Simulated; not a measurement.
# Timings for PNH6: PBE, CCSD(T) and more

PNH6 (SMILES N.P) has 8 atoms, and is taken here as neutral and with spin multiplicity 1. A run at the CCSD(T)/def2-TZVPPD level (187 basis functions) took 26 s, on 2 threads of an Arm Neoverse V1.

Neighbour distances: P–H 1.42 Å, N–H 1.01 Å. No bond of normal length joins NH3 and PH3, which come within 3.14 Å. Single points, computed with an electronic-structure code. Hardware for each run: 2 threads of an Arm Neoverse V1.

| Method | Basis | Energy (hartree) | Correlation energy (hartree) | Wall time | Notes |
| --- | --- | --- | --- | --- | --- |
| PBE-D4 | def2-TZVPPD (187 functions) | −399.50155 | – | 1.4 s |  |
| revPBE-D4 | def2-TZVPPD (187 functions) | −399.66694 | – | 1.4 s |  |
| B97M-V | def2-TZVPPD (187 functions) | −399.63965 | – | 7.0 s |  |
| r²SCAN-D4 | def2-TZVPPD (187 functions) | −399.67380 | – | 2.9 s |  |
| HF | STO-3G (20 functions) | −394.08817 | – | 0.10 s |  |
| B3LYP-D4 | def2-TZVPPD (187 functions) | −399.77342 | – | 2.3 s |  |
| HSE06-D4 | def2-TZVPPD (187 functions) | −399.52778 | – | 2.2 s |  |
| ωB97M-V | def2-TZVPPD (187 functions) | −399.67198 | – | 6.0 s |  |
| B2PLYP | def2-TZVPPD (187 functions) | −399.56291 | – | 3.3 s | 6 frozen orbitals |
| MP2 | def2-QZVPPD (337 functions) | −399.15600 | −0.43748 | 11 s | 6 frozen orbitals |
| CCSD(T) | def2-TZVPPD (187 functions) | −399.17181 | −0.46584 | 26 s | 6 frozen orbitals |

At the same numerical settings on the same kind of machine, ωB97M-V/def2-TZVPPD took about 4.3 times as long as PBE-D4/def2-TZVPPD, B2PLYP/def2-TZVPPD about 2.4 times and CCSD(T)/def2-TZVPPD about 18 times. No ratio to PBE-D4/def2-TZVPPD is drawn for MP2/def2-QZVPPD, since the runs differ in settings.

The CCSD(T)/def2-TZVPPD run was launched with `dft run in.yaml --threads 2 --pin off --events-out ev --progress --plain --max-ram 5222MiB`.

Each time is the wall time of a single run on a host shared with other jobs, which makes it rough. The times of the program are those of a development build of December 2026. Unless noted, its times include a search for a lower state from other starts. The results hold for the settings shown, and need not be converged.
